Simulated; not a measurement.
# The cost of calculations on C6H4NP

C6H4NP (SMILES N#Cc1ccccp1) has 12 atoms, and is taken here as neutral and with spin multiplicity 1. A run at the CCSD(T)/def2-SVP level (136 basis functions) took 42 s, on 2 threads of an Arm Neoverse V2.

Neighbour distances: C–P 1.74 to 1.77 Å, C–N 1.16 Å, C–C 1.39 to 1.43 Å, C–H 1.09 to 1.10 Å. Single points, run with an electronic-structure code. Each run used 2 threads of an Arm Neoverse V2.

| Method | Basis | Energy (hartree) | Correlation energy (hartree) | HOMO–LUMO gap (eV) | Dipole (D) | Wall time | Notes |
| --- | --- | --- | --- | --- | --- | --- | --- |
| PBE0 | def2-SVPD (196 functions) | −626.34935 | – | 5.25 | 5.49 | 9.6 s | also forces |
| MP2 | def2-TZVPP (315 functions) | −626.07199 | −1.26123 | – | – | 17 s | 12 frozen orbitals |
| CCSD(T) | def2-SVP (136 functions) | −625.50212 | −1.12551 | – | – | 42 s | 12 frozen orbitals |

No ratio to PBE0/def2-SVPD is drawn for MP2/def2-TZVPP or CCSD(T)/def2-SVP, since the runs differ in settings.

Another geometry was used too. Neighbour distances: C–P 1.73 to 1.75 Å, C–N 1.15 Å, C–C 1.38 to 1.41 Å, C–H 1.08 Å. Single point, computed with an electronic-structure code. Settings: def2-SVP (136 functions); no search from other starts. r²SCAN-D4 took 3.6 s on 2 threads of an Arm Neoverse V2. Result: energy −626.61278 hartree, HOMO–LUMO gap 3.92 eV.

The CCSD(T)/def2-SVP run was launched with `dft run input.yaml --threads 2 --pin off --max-ram 5220MiB --events-out events.jsonl --progress --plain --runs-dir runs`.

Each time is the wall time of a single run on a shared host, where other jobs can slow it. The times of the program are those of a development build of December 2026. Unless noted, its times include a search for a lower state from other starts. The results hold for the settings shown, and need not be converged.
